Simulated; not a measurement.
# How long does r²SCAN take for MnFe?

The system is a crystal of composition MnFe. A relaxation of cell and atoms at the r²SCAN level (2 atoms, 14×14×14 k mesh) finished in 57 s, on 1 thread of a virtual AMD Turin (Zen 5). Every run below took under a minute.

Starting cell: 2 atoms, space group Pm-3m, edges of 2.841 Å, angles of 90°, 11.47 Å³ per atom. Relaxation of cell and atoms, run with an electronic-structure code. Further output: populations. Settings: plane waves to 500 eV with PAW; a 14×14×14 k mesh; spin-polarised. r²SCAN took 57 s on 1 thread of a virtual AMD Turin (Zen 5). Result: relaxed volume 11.76 Å³/atom, no gap, net moment 3.02 μB.

Another cell: 2 atoms, space group Pm-3m, edges of 2.923 Å, angles of 90°, 12.48 Å³ per atom. Single point with forces, stress and populations, computed with an electronic-structure code. Settings: plane waves to 420 eV with PAW; a 14×14×14 k mesh; spin-polarised. PBE took 8.4 s on 1 thread of an Intel Xeon 6975P-C (Granite Rapids). Result: no gap, pressure −19.8 GPa, net moment 3.42 μB.

The r²SCAN run was launched with `dft run input.yaml --threads 1 --pin off --max-ram 2560MiB --backend cpu --events-out ev --progress --plain --runs-dir out`.

Each time is the wall time of a single run on a shared host, where other jobs can slow it. The program was a development build of December 2026, and later builds may differ in speed. With spin, its times can include a search for a lower state. Some runs may not have reached the lowest state. Results belong to these settings; their convergence is not shown here.
